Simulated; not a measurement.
# The cost of calculations on GaSiPH3

GaSiPH3 (SMILES [SiH3][P][Ga]) has 6 atoms, and is taken here as neutral and with spin multiplicity 2. A run at the CCSD(T)/def2-SVP level (83 basis functions) finished in 63 s, on 1 thread of an AMD EPYC (Zen 3). Every run below took under five minutes.

Neighbour distances: Ga–P 2.51 Å, Si–P 2.24 Å, Si–H 1.51 to 1.54 Å. Single points, computed with an electronic-structure code. Settings: unrestricted. Each run used 1 thread of an AMD EPYC (Zen 3).
- PBE0 (def2-TZVPD, 167 functions; also forces): 1.7 min; energy −2556.99103 hartree, dipole 1.30 D
- MP2 (def2-TZVPP, 174 functions; 19 frozen orbitals): 2.2 min; energy −2555.12937 hartree, correlation energy −0.45488 hartree
- CCSD(T) (def2-SVP, 83 functions; 19 frozen orbitals): 63 s; energy −2554.64389 hartree, correlation energy −0.44070 hartree

No ratio to PBE0/def2-TZVPD is drawn for MP2/def2-TZVPP or CCSD(T)/def2-SVP, since the runs differ in settings.

Another geometry was used too. Neighbour distances: Ga–P 2.41 Å, Si–P 2.21 Å, Si–H 1.46 to 1.48 Å. Single point, run with an electronic-structure code. Settings: def2-SVP (83 functions); unrestricted; no search from other starts. r²SCAN-D4 took 18 s on 1 thread of an AMD EPYC (Zen 3). Result: energy −2556.96633 hartree.

The CCSD(T)/def2-SVP run was launched with `dft run input.yaml --threads 1 --pin off --max-ram 2610MiB --events-out events.jsonl --progress --plain --runs-dir runs`.

Times are wall-clock times, each measured once on a shared host, where other jobs can slow it. The program was a development build of December 2026, and later builds may differ in speed. Unless noted, its times include a search for a lower state from other starts. Results belong to these settings; their convergence is not shown here.
